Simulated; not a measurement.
# C3H2S: results and run times by method

C3H2S has 6 atoms, and is taken here with a charge of +1 and with spin multiplicity 2. A run at the CCSD(T)/def2-TZVPP level (163 basis functions) needed 96 s, on 2 threads of an Arm Neoverse V1.

Neighbour distances: C–S 1.56 Å, C–C 1.27 to 1.31 Å, C–H 1.09 Å. Single points, computed with an electronic-structure code. Settings: unrestricted. Each one ran with 2 threads of an Arm Neoverse V1.

| Method | Basis | Energy (hartree) | Correlation energy (hartree) | Wall time | Notes |
| --- | --- | --- | --- | --- | --- |
| PBE-D4 | def2-TZVPP (163 functions) | −513.06156 | – | 2.8 s |  |
| r²SCAN-D4 | def2-TZVPP (163 functions) | −513.27871 | – | 7.5 s |  |
| B3LYP-D4 | def2-TZVPP (163 functions) | −513.39799 | – | 4.3 s |  |
| PBE0-D4 | def2-TZVPP (163 functions) | −513.08750 | – | 4.7 s |  |
| ωB97M-V | def2-TZVPP (163 functions) | −513.29605 | – | 18 s |  |
| B2PLYP | def2-TZVPP (163 functions) | −513.14031 | – | 9.0 s | 8 frozen orbitals |
| MP2 | def2-QZVPP (301 functions) | −512.59077 | −0.57843 | 95 s | 8 frozen orbitals |
| CCSD(T) | def2-TZVPP (163 functions) | −512.62816 | −0.63126 | 96 s | 8 frozen orbitals |

No ratio to PBE-D4/def2-TZVPP is drawn for the higher levels, because of different settings or searches for a lower state. ⟨S²⟩ of the unrestricted determinant reaches 1.46, against 0.75 for a pure spin state. The T1 diagnostic reaches 0.056, so coupled cluster is less dependable here than usual.

The CCSD(T)/def2-TZVPP run was launched with `dft run in.yaml --threads 2 --pin off --events-out ev --progress --plain --max-ram 4352MiB`.

Each time is the wall time of a single run on a shared host, where other jobs can slow it. The times of the program are those of a development build of December 2026. Unless noted, its times include a search for a lower state from other starts. The results hold for the settings shown, and need not be converged.
